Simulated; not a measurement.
# BeZr32O64 at 2 levels of theory: results, times and hardware

The system is a supercell of composition BeZr32O64 with a charge of +2 per cell. A run at the HSE06 level (97 atoms, 1×1×1 shifted k mesh) needed 32 s, on one NVIDIA GB200 GPU and 8 threads of an Arm Neoverse V2.

Cell: 97 atoms, edges of 10.256, 10.423 and 10.590 Å, angles of 90°, 99.6° and 90°, 11.51 Å³ per atom. Single point with forces, populations and analysis of states, run with an electronic-structure code. Settings: plane waves to 420 eV with PAW; a 1×1×1 shifted k mesh; no spin polarisation; symmetry off. HSE06 took 32 s on one NVIDIA GB200 GPU and 8 threads of an Arm Neoverse V2. Result: gap 5.44 eV, largest force 0.277 eV/Å.

Starting cell: 97 atoms, edges of 10.256, 10.423 and 10.590 Å, angles of 90°, 99.6° and 90°, 11.51 Å³ per atom. Its atoms' positions may differ from those above. Relaxation of the atoms, run with an electronic-structure code. Further output: populations. Settings: plane waves to 420 eV with PAW; a 1×1×1 shifted k mesh; no spin polarisation; symmetry off. PBEsol took 8.9 s on one NVIDIA GB200 GPU and 8 threads of an Arm Neoverse V2. Result: gap 3.82 eV.

The HSE06 run was launched with `dft run in.yaml --threads 8 --pin off --max-ram 118750MiB --runs-dir r --events-out ev --progress --plain --backend cuda --devices 0, --max-vram 170GiB`.

Each time is the wall time of a single run on a host shared with other jobs, which makes it rough. Other jobs may have used the GPU too. The times of the program are those of a development build of December 2026. Gaps lie between the cell's highest filled and lowest empty level on the k mesh. Results belong to these settings; their convergence is not shown here.
